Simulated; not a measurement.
# C3H2NNa at 2 levels of theory: results, times and hardware

C3H2NNa (SMILES C=NC#[C][Na]) has 7 atoms, and is taken here as neutral and with spin multiplicity 1. A run at the r²SCAN-D4/def2-SVP level (81 basis functions) finished in 1.2 s, on 1 thread of an Intel Xeon 6975P-C (Granite Rapids).

Neighbour distances: Na–C 2.16 Å, C–N 1.26 to 1.33 Å, C–C 1.22 Å, C–H 1.08 to 1.10 Å. Single points, computed with an electronic-structure code. Each one ran with 1 thread of an Intel Xeon 6975P-C (Granite Rapids).

| Method | Basis | Energy (hartree) | Wall time | Notes |
| --- | --- | --- | --- | --- |
| r²SCAN-D4 | def2-SVP (81 functions) | −332.14130 | 1.2 s | no search from other starts |
| HF | STO-3G (31 functions) | −326.82223 | 0.12 s |  |

No ratio is drawn from the two times, since the runs differ in settings.

The r²SCAN-D4/def2-SVP run was launched with `dft run input.yaml --threads 1 --pin off --max-ram 2610MiB --events-out events.jsonl --progress --plain --runs-dir runs`.

Each time is the wall time of a single run on a shared host, where other jobs can slow it. The times of the program are those of a development build of December 2026. Unless noted, its times include a search for a lower state from other starts. Results belong to these settings; their convergence is not shown here.
